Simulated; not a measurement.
# Timings for MoRh3: PBE and r²SCAN

The system is a crystal of composition MoRh3. A relaxation of cell and atoms at the r²SCAN level (8 atoms, 9×9×8 k mesh) needed 88 s, on 4 threads of an Arm Neoverse V1. Every run below took under ten minutes.

Starting cell: 8 atoms, space group P6_3/mmc, edges of 5.493, 5.493 and 4.375 Å, angles of 90°, 90° and 120°, 14.29 Å³ per atom. Relaxations of cell and atoms, run with an electronic-structure code. Settings: no spin polarisation.
- PBE (plane waves to 420 eV with PAW; 12×12×8 mesh): 7.8 min on 1 thread of an Intel Xeon at 2.5 GHz (Skylake/Cascade Lake); relaxed volume 14.29 Å³/atom, no gap
- r²SCAN (plane waves to 500 eV with PAW; 9×9×8 mesh): 88 s on 4 threads of an Arm Neoverse V1; relaxed volume 14.00 Å³/atom, no gap

No cost ratio is given, since the runs differ in hardware and settings.

The r²SCAN run was launched with `dft run input.yaml --threads 4 --pin off --max-ram 8192MiB --backend cpu --events-out ev --progress --plain --runs-dir out`.

Times are wall-clock times, each measured once on a shared host, where other jobs can slow it. The times of the program are those of a development build of December 2026. The results hold for the settings shown, and need not be converged.
